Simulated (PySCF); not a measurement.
# What PBE and B3LYP cost for C12H16O2

C12H16O2 (SMILES CC(=O)Oc1cc(C(C)C)ccc1C) has 30 atoms, and is taken here as neutral and with spin multiplicity 1. An NMR calculation at the B3LYP/pcSseg-1 level (318 basis functions) took 3.5 min in PySCF, on 1 thread of an Intel Xeon Platinum 8375C (Ice Lake).

Neighbour distances: C–O 1.20 to 1.40 Å, C–C 1.38 to 1.53 Å, C–H 1.08 to 1.10 Å. NMR calculations, computed with PySCF 2.14.0 (with in-house routines). Settings: pcSseg-1 (318 functions); density fitting. Each one ran with 1 thread of an Intel Xeon Platinum 8375C (Ice Lake).

| Method | Mean C shielding (ppm) | Mean H shielding (ppm) | HOMO–LUMO gap (eV) | Wall time |
| --- | --- | --- | --- | --- |
| PBE | 88.2 | 28.77 | 4.46 | 7.0 min |
| B3LYP | 85.5 | 28.95 | 6.00 | 3.5 min |
| PBE0 | 91.5 | 28.81 | 6.42 | 3.7 min |

No ratio to PBE is drawn for B3LYP or PBE0, because of possibly different loads on the hosts. A busy host probably lengthened the runs of PBE, B3LYP and PBE0.

Each time is the wall time of a single run on a shared host, where other jobs can slow it. Results belong to these settings; their convergence is not shown here.
